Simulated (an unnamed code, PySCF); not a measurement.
# TiIClF2: results and run times by method

TiIClF2 (SMILES [F][Ti]([F])([Cl])[I]) has 5 atoms, and is taken here as neutral and with spin multiplicity 1. A run at the CCSD(T)/def2-TZVPP level (218 basis functions) took 71 s in the unnamed code, on 4 threads of an Intel Xeon 6985P-C.

Neighbour distances: Ti–I 2.54 Å, Ti–Cl 2.17 Å, Ti–F 1.73 Å. Single points, computed with the unnamed code. Settings: core potential. Hardware for each run: 4 threads of an Intel Xeon 6985P-C.

| Method | Basis | Energy (hartree) | Correlation energy (hartree) | HOMO–LUMO gap (eV) | Dipole (D) | Wall time | Notes |
| --- | --- | --- | --- | --- | --- | --- | --- |
| LDA | def2-TZVPP (218 functions) | −1802.28202 | – | 2.89 | – | 0.80 s |  |
| revPBE-D4 | def2-TZVPP (218 functions) | −1807.26722 | – | 2.96 | – | 1.1 s |  |
| B97M-V | def2-TZVPP (218 functions) | −1807.03699 | – | 3.25 | – | 3.8 s |  |
| r²SCAN-D4 | def2-TZVPP (218 functions) | −1807.44607 | – | 3.24 | 0.57 | 2.6 s | also forces |
| BHLYP-D4 | def2-TZVPP (218 functions) | −1807.28436 | – | 6.78 | – | 2.2 s |  |
| HSE06-D4 | def2-TZVPP (218 functions) | −1806.89630 | – | 4.08 | – | 2.4 s |  |
| PBE0-D4 | def2-TZVPP (218 functions) | −1806.92141 | – | 4.84 | – | 1.9 s |  |
| B2PLYP | def2-TZVPP (218 functions) | −1806.89305 | – | – | – | 4.8 s | 16 frozen orbitals |
| MP2 | def2-QZVPP (359 functions) | −1805.73836 | −1.89452 | – | – | 12 s | 16 frozen orbitals |
| RPA@PBE | def2-TZVPP (218 functions) | −1806.00971 | −2.33080 | – | – | 4.0 s | 16 frozen orbitals |
| CCSD(T) | def2-TZVPP (218 functions) | −1805.46504 | −1.65968 | – | – | 71 s | 16 frozen orbitals |

With matching settings and hardware, B2PLYP/def2-TZVPP took about 4.5 times as long as revPBE-D4/def2-TZVPP, RPA@PBE/def2-TZVPP about 3.8 times and CCSD(T)/def2-TZVPP about 68 times. No ratio to revPBE-D4/def2-TZVPP is drawn for r²SCAN-D4/def2-TZVPP or MP2/def2-QZVPP, since the runs differ in settings.

The geometry is the same as above. Single points, computed with PySCF 2.14.0. Settings: core potential. Each run used 1 thread of an Intel Xeon at 2.7 GHz.

| Method | Basis | Energy (hartree) | Correlation energy (hartree) | HOMO–LUMO gap (eV) | Dipole (D) | Notes |
| --- | --- | --- | --- | --- | --- | --- |
| HF | def2-SVP (103 functions) | −1803.24895 | – | 10.73 | 0.73 | also forces |
| TPSSh | def2-SVPD (142 functions) | −1806.88836 | – | 3.64 | 0.76 | also forces |
| MP2 | def2-SVPD (142 functions) | −1804.28538 | −1.00101 | – | – | 16 frozen orbitals; also forces |
| CCSD | def2-SVP (103 functions) | −1804.19817 | −0.94922 | – | – | 16 frozen orbitals |

The CCSD(T)/def2-TZVPP run was launched with `dft run in.yaml --threads 4 --pin off --events-out ev --progress --plain --max-ram 10444MiB`.

Each time is the wall time of a single run on a shared host, where other jobs can slow it. The times of the unnamed code are those of a development build of December 2026. Unless noted, its times include a search for a lower state from other starts. Results belong to these settings; their convergence is not shown here.
